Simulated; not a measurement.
# How long does HSE06 take for CoSn8O16?

The system is a supercell of composition CoSn8O16 with a charge of +1 per cell. A run at the HSE06 level (25 atoms, 1×1×1 shifted k mesh) needed 12 s, on 8 threads of an Intel Xeon 6975P-C (Granite Rapids), building on an earlier run. Every run below took under a minute.

Cell: 25 atoms, edges of 6.827, 6.827 and 6.476 Å, angles of 90°, 12.07 Å³ per atom. Single points with forces, run with an electronic-structure code. Settings: a 1×1×1 shifted k mesh; no spin polarisation. Each run used 8 threads of an Intel Xeon 6975P-C (Granite Rapids).
- PBE (plane waves to 550 eV with PAW (an earlier set)): 1.8 s; gap 0.64 eV, largest force 0.011 eV/Å
- r²SCAN (plane waves to 500 eV with PAW (an earlier set)): 2.2 s; gap 0.68 eV, largest force 0.172 eV/Å
- HSE06 (plane waves to 420 eV with PAW (an earlier set); started from an earlier run; also populations and analysis of states): 12 s; gap 1.29 eV, largest force 0.270 eV/Å

No ratio to PBE is drawn for r²SCAN or HSE06, since the runs differ in settings. At one k point in this cell, the results of HSE06 may be off.

The HSE06 run was launched with `dft run input.yaml --threads 8 --pin off --max-ram 18841MiB --backend cpu --events-out ev --progress --plain --runs-dir out`.

Times are wall-clock times, each measured once on a shared host, where other jobs can slow it. The times of the program are those of a development build of December 2026. Gaps lie between the cell's highest filled and lowest empty level on the k mesh. The 1×1×1 mesh is coarse, and a denser one would cost more. The results hold for the settings shown, and need not be converged.
